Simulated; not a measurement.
# How long does PBE0 take for Pd2Au2?

Pd2Au2 has 4 atoms, and is taken here with a charge of +1 and with spin multiplicity 2. A run at the PBE0-D4/def2-TZVP level (160 basis functions) finished in 10 s, on 4 threads of an Arm Neoverse V2, building on an earlier run.

Neighbour distances: Au–Au 2.93 Å, Pd–Au 2.67 Å, Pd–Pd 2.75 Å. Single points, computed with an electronic-structure code. Settings: def2-TZVP (160 functions); unrestricted; no search from other starts; core potential; started from an earlier run. Each one ran with 4 threads of an Arm Neoverse V2.

| Method | Energy (hartree) | Wall time |
| --- | --- | --- |
| PBE-D4 | −527.24197 | 4.6 s |
| r²SCAN-D4 | −527.30964 | 10 s |
| PBE0-D4 | −527.06992 | 10 s |

No ratio to PBE-D4 is drawn for r²SCAN-D4 or PBE0-D4, because of a start from an earlier run.

The PBE0-D4 run was launched with `dft run in.yaml --threads 4 --pin off --events-out ev --progress --plain --max-ram 3916MiB`.

Times are wall-clock times, each measured once on a host shared with other jobs, which makes it rough. The program was a development build of December 2026, and later builds may differ in speed. The results hold for the settings shown, and need not be converged.
